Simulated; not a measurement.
# SrTaNO2: results and run times by method

The system is a crystal of composition SrTaNO2. A run at the r²SCAN level (20 atoms, 4×4×3 k mesh) needed 2.1 min, on 1 thread of an Intel Xeon Platinum 8375C (Ice Lake). Every run below took under five minutes.

Cell: 20 atoms, space group C2, edges of 5.735, 5.735 and 8.176 Å, angles of 90°, 90° and 91.1°, 13.44 Å³ per atom. Single points with forces, stress, populations and field gradients, run with an electronic-structure code. Settings: a 4×4×3 k mesh; no spin polarisation. Hardware for each run: 1 thread of an Intel Xeon Platinum 8375C (Ice Lake).
- PBE (plane waves to 420 eV with PAW): 61 s; gap 0.95 eV, pressure −1.5 GPa, largest force 0.130 eV/Å
- r²SCAN (plane waves to 500 eV with PAW): 2.1 min; gap 1.23 eV, pressure −5.8 GPa, largest force 0.245 eV/Å

No cost ratio is given, since the runs differ in settings.

The r²SCAN run was launched with `dft run input.yaml --threads 1 --pin off --max-ram 2560MiB --backend cpu --events-out ev --progress --plain --runs-dir out`.

Times are wall-clock times, each measured once on a shared host, where other jobs can slow it. The times of the program are those of a development build of December 2026. Gaps are read on the k mesh, which can miss the band edges. The results hold for the settings shown, and need not be converged.
